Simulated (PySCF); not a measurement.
C6H6BrN: results and run times by method

C6H6BrN (SMILES Nc1ccccc1Br) has 14 atoms, and is taken here as neutral and with spin multiplicity 1. An NMR calculation at the PBE0/pcSseg-2 level (399 basis functions) needed 4.8 min in PySCF, on 2 threads of an Intel Xeon at 2.5 GHz.

Neighbour distances include: C–Br 1.89 Å, C–N 1.37 Å, C–C 1.38 to 1.40 Å, N–H 1.01 Å. NMR calculations, run with PySCF 2.14.0 (with in-house routines). Settings: pcSseg-2 (399 functions); density fitting. Hardware for each run: 2 threads of an Intel Xeon at 2.5 GHz.

Method   Mean C shielding (ppm)  Mean H shielding (ppm)  HOMO–LUMO gap (eV)  Wall time  Notes
KT3      58.6                    25.69                   3.94                5.2 min
B97-2    52.3                    25.54                   5.47                4.1 min
PBE0     50.3                    25.38                   5.74                4.8 min    also field gradients and fields on a grid
ωB97X-D  48.8                    25.48                   9.18                6.0 min

On like hardware and at like settings, ωB97X-D took about 1.2 times as long as KT3. No ratio to KT3 is drawn for PBE0, since the runs differ in settings.

Times are wall-clock times, each measured once on a host shared with other jobs, which makes it rough. The results hold for the settings shown, and need not be converged.
